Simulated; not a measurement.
# ScF6: results and run times by method

ScF6 has 7 atoms, and is taken here with a charge of −2 and with spin multiplicity 2. A run at the PBE0-D4/def2-TZVPD level (288 basis functions) finished in 81 s, on 4 threads of an Intel Xeon at 2.7 GHz. Every run below took under five minutes.

Neighbour distances: Sc–F 2.08 Å. Single points, run with an electronic-structure code. Settings: def2-TZVPD (288 functions); unrestricted; no search from other starts. Each one ran with 4 threads of an Intel Xeon at 2.7 GHz.

| Method | Energy (hartree) | Wall time | Notes |
| --- | --- | --- | --- |
| PBE-D4 | −1359.57263 | 7.5 s | started from an earlier run |
| PBE0-D4 | −1359.54051 | 81 s |  |

No cost ratio is given, since the runs differ in settings. The highest filled level lies above zero in at least one run, where the extra charge is then held only by the finite basis.

The starting geometry is the same as above. Geometry optimisation, run with an electronic-structure code. Settings: def2-SVPD (172 functions); unrestricted; no search from other starts. r²SCAN-D4 took 19 s on 4 threads of an Intel Xeon at 2.7 GHz. Result: energy −1359.27775 hartree.

The highest filled level lies above zero in at least one run, where the extra charge is then held only by the finite basis.

The PBE0-D4/def2-TZVPD run was launched with `dft run in.yaml --threads 4 --pin off --events-out ev --progress --plain --max-ram 4787MiB`.

Times are wall-clock times, each measured once on a host shared with other jobs, which makes it rough. The times of the program are those of a development build of December 2026. Results belong to these settings; their convergence is not shown here.
